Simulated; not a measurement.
# What PBE and HSE06 cost for AlSi40H24O8Cl3

The system is a slab of composition AlSi40H24O8Cl3. A run at the HSE06-D3(BJ) level (76 atoms, 1×1×1 k mesh) needed 8.3 s, on one NVIDIA H100 GPU and 4 threads of an AMD EPYC 7R13 (Zen 3).

Cell: 76 atoms, edges of 10.862, 10.862 and 24.070 Å, angles of 90°. Single points, computed with an electronic-structure code. Settings: a 1×1×1 k mesh; no spin polarisation. Hardware for each run: one NVIDIA H100 GPU and 4 threads of an AMD EPYC 7R13 (Zen 3).

| Method | Basis | Gap (eV) | Largest force (eV/Å) | Wall time | Notes |
| --- | --- | --- | --- | --- | --- |
| PBE-D3(BJ) | PAW, 420 eV | 1.26 | 0.350 | 2.7 s | also forces |
| PBEsol | PAW, 420 eV | 1.15 | 0.315 | 2.3 s | also forces |
| r²SCAN+rVV10 | PAW, 500 eV | 1.48 | 0.473 | 15 s | also forces |
| HSE06-D3(BJ) | PAW, 420 eV | 2.00 | – | 8.3 s |  |

No ratio to PBE-D3(BJ) is drawn for r²SCAN+rVV10 or HSE06-D3(BJ), since the runs differ in settings. From PBE-D3(BJ) to HSE06-D3(BJ) the gap goes from 1.26 to 2.00 eV.

Each time is the wall time of a single run on a host shared with other jobs, which makes it rough. Other jobs may have used the GPU too. The program was a development build of December 2026, and later builds may differ in speed. Gaps lie between the cell's highest filled and lowest empty level on the k mesh. Results belong to these settings; their convergence is not shown here.
